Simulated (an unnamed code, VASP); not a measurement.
# TiOs2Si: results and run times by method

The system is a crystal of composition TiOs2Si. A relaxation of cell and atoms at the r²SCAN level (4 atoms, 14×14×14 k mesh) needed 1.8 min in the unnamed code, on 1 thread of an Arm Neoverse V1.

Starting cell: 4 atoms, space group Fm-3m, edges of 4.270 Å, angles of 60°, 13.76 Å³ per atom. Relaxation of cell and atoms, run with the unnamed code. Settings: plane waves to 500 eV with PAW; a 14×14×14 k mesh; no spin polarisation. r²SCAN took 1.8 min on 1 thread of an Arm Neoverse V1. Result: relaxed volume 13.52 Å³/atom, no gap.

The cell is the same as at the start above. Single point, computed with VASP 6.6.1. Settings: plane waves to 600 eV with PAW (Os, Si, Ti_sv); a 6×6×6 k mesh; no spin polarisation. PBE result: no gap, pressure 0.1 GPa.

The r²SCAN run was launched with `dft run input.yaml --threads 1 --pin off --max-ram 2560MiB --backend cpu --events-out ev --progress --plain --runs-dir out`.

Each time is the wall time of a single run on a host shared with other jobs, which makes it rough. The times of the unnamed code are those of a development build of December 2026. Results belong to these settings; their convergence is not shown here.
